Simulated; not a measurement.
Ga16As15P: results and run times by method

The system is a supercell of composition Ga16As15P. A run at the HSE06 level (32 atoms, 1×1×1 shifted k mesh) took 45 s, on 8 threads of an Intel Xeon 6975P-C (Granite Rapids), building on an earlier run. Every run below took under a minute.

Cell: 32 atoms, edges of 9.812 Å, angles of 109.5°, 22.72 Å³ per atom. Single points with forces, computed with an electronic-structure code. Settings: a 1×1×1 shifted k mesh; no spin polarisation. Hardware for each run: 8 threads of an Intel Xeon 6975P-C (Granite Rapids).

Method  Basis                         Gap (eV)  Largest force (eV/Å)  Wall time  Notes
PBE     PAW (an earlier set), 550 eV  2.06      0.003                 5.8 s
r²SCAN  PAW (an earlier set), 500 eV  2.46      0.048                 5.8 s
HSE06   PAW (an earlier set), 420 eV  –         0.041                 45 s       started from an earlier run; also populations and analysis of states

No ratio to PBE is drawn for r²SCAN or HSE06, since the runs differ in settings. At one k point in this cell, the results of HSE06 may be off.

The HSE06 run was launched with:
    dft run input.yaml --threads 8 --pin off --max-ram 19783MiB --backend cpu --events-out ev --progress --plain --runs-dir out

Times are wall-clock times, each measured once on a host shared with other jobs, which makes it rough. The program was a development build of December 2026, and later builds may differ in speed. Gaps lie between the cell's highest filled and lowest empty level on the k mesh. The 1×1×1 mesh is coarse, and a denser one would cost more. Results belong to these settings; their convergence is not shown here.
